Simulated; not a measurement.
# Al2SiH2OCl: results and run times by method

Al2SiH2OCl has 7 atoms, and is taken here as neutral and with spin multiplicity 2. A run at the r²SCAN-D4/def2-SVP level (96 basis functions) needed 4.2 s, on 2 threads of an Intel Xeon Platinum 8259CL (Cascade Lake). Every run below took under ten seconds.

Neighbour distances include: Al–Cl 2.04 Å, Al–Si 2.55 Å, Al–Al 2.54 Å, Si–O 1.60 Å. Single points, computed with an electronic-structure code. Settings: unrestricted. Each run used 2 threads of an Intel Xeon Platinum 8259CL (Cascade Lake).
- r²SCAN-D4 (def2-SVP, 96 functions; no search from other starts): 4.2 s; energy −1310.45836 hartree
- HF (STO-3G, 43 functions): 0.67 s; energy −1293.26655 hartree

No ratio is drawn from the two times, since the runs differ in settings.

The r²SCAN-D4/def2-SVP run was launched with `dft run input.yaml --threads 2 --pin off --max-ram 4350MiB --events-out events.jsonl --progress --plain --runs-dir runs`.

Each time is the wall time of a single run on a host shared with other jobs, which makes it rough. The program was a development build of December 2026, and later builds may differ in speed. Unless noted, its times include a search for a lower state from other starts. Results belong to these settings; their convergence is not shown here.
